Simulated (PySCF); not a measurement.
# What BP86 and PBE0 cost for C5H6O3

C5H6O3 (SMILES CC(=O)OC(C)=C=O) has 14 atoms, and is taken here as neutral and with spin multiplicity 1. An NMR calculation at the PBE0/pcSseg-1 level (166 basis functions) needed 19 s in PySCF, on 1 thread of an Arm Neoverse V1. Every run below took under a minute.

Neighbour distances: C–O 1.16 to 1.41 Å, C–C 1.30 to 1.51 Å, C–H 1.09 Å. NMR calculations with field gradients, run with PySCF 2.14.0 (with in-house routines). Settings: density fitting. Hardware for each run: 1 thread of an Arm Neoverse V1.

| Method | Basis | Mean C shielding (ppm) | Mean H shielding (ppm) | HOMO–LUMO gap (eV) | Wall time | Notes |
| --- | --- | --- | --- | --- | --- | --- |
| BP86 | 6-31++G** (180 functions) | 97.8 | 29.64 | 2.64 | 39 s | also a triplet excitation |
| PBE0 | pcSseg-1 (166 functions) | 81.4 | 29.46 | 5.07 | 19 s |  |
| ωB97X-D | pcSseg-1 (166 functions) | 80.7 | 29.58 | 8.80 | 42 s |  |

No ratio to BP86/6-31++G** is drawn for PBE0/pcSseg-1 or ωB97X-D/pcSseg-1, since the runs differ in settings.

Times are wall-clock times, each measured once on a host shared with other jobs, which makes it rough. The results hold for the settings shown, and need not be converged.
